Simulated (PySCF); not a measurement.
# How long does PBE0 take for C7H12S?

C7H12S (SMILES SC1CCC2(CC2)C1) has 20 atoms, and is taken here as neutral and with spin multiplicity 1. A run at the PBE0/def2-SVP level (176 basis functions) took 12 s in PySCF, on 1 thread of an AMD EPYC 7B13 (Zen 3). Every run below took under a minute.

Neighbour distances: C–S 1.84 Å, C–C 1.50 to 1.53 Å, S–H 1.33 Å, C–H 1.08 to 1.09 Å. Single point, run with PySCF 2.14.0 (with in-house routines). Settings: def2-SVP (176 functions); density fitting; continuum solvent, methanol. PBE0 took 12 s on 1 thread of an AMD EPYC 7B13 (Zen 3). Result: energy −671.35199 hartree, HOMO–LUMO gap 7.73 eV, dipole 2.23 D.

The geometry is the same as above. NMR calculation, computed with PySCF 2.14.0 (with in-house routines). Settings: pcSseg-1 (203 functions); density fitting; continuum solvent, methanol. KT3 took 27 s on 1 thread of an AMD EPYC 7B13 (Zen 3). Result: mean C shielding 151.4 ppm, mean H shielding 30.02 ppm, HOMO–LUMO gap 5.38 eV.

Each time is the wall time of a single run on a shared host, where other jobs can slow it. The results hold for the settings shown, and need not be converged.
